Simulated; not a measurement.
# Mg2I3: results and run times by method

Mg2I3 has 5 atoms, and is taken here as neutral and with spin multiplicity 2. A run at the CCSD(T)/def2-SVP level (114 basis functions) finished in 93 s, on 4 threads of an Arm Neoverse V2, building on an earlier run. Every run below took under five minutes.

Neighbour distances: Mg–I 2.58 to 2.88 Å. Single points, computed with an electronic-structure code. Settings: unrestricted; no search from other starts; core potential; started from an earlier run. Each one ran with 4 threads of an Arm Neoverse V2.

| Method | Basis | Energy (hartree) | Correlation energy (hartree) | Dipole (D) | Wall time | Notes |
| --- | --- | --- | --- | --- | --- | --- |
| PBE-D4 | def2-TZVP (214 functions) | −1293.23495 | – | 4.31 | 5.5 s | also forces |
| r²SCAN-D4 | def2-TZVP (214 functions) | −1293.82116 | – | – | 11 s |  |
| HF | def2-TZVP (214 functions) | −1289.46868 | – | – | 4.2 s |  |
| BHLYP-D4 | def2-TZVP (214 functions) | −1293.39310 | – | – | 8.5 s |  |
| PBE0-D4 | def2-TZVP (214 functions) | −1293.35673 | – | – | 8.5 s |  |
| PBE-QIDH | def2-TZVP (214 functions) | −1292.82749 | – | – | 14 s | 14 frozen orbitals |
| MP2 | def2-TZVP (214 functions) | −1291.32640 | −1.85771 | – | 8.5 s | 14 frozen orbitals |
| CCSD(T) | def2-SVP (114 functions) | −1289.74424 | −0.44779 | – | 93 s | 14 frozen orbitals |

No ratio to PBE-D4/def2-TZVP is drawn for the higher levels, since the runs differ in settings.

The CCSD(T)/def2-SVP run was launched with `dft run in.yaml --threads 4 --pin off --events-out ev --progress --plain --max-ram 4787MiB`.

Times are wall-clock times, each measured once on a shared host, where other jobs can slow it. The program was a development build of December 2026, and later builds may differ in speed. Results belong to these settings; their convergence is not shown here.
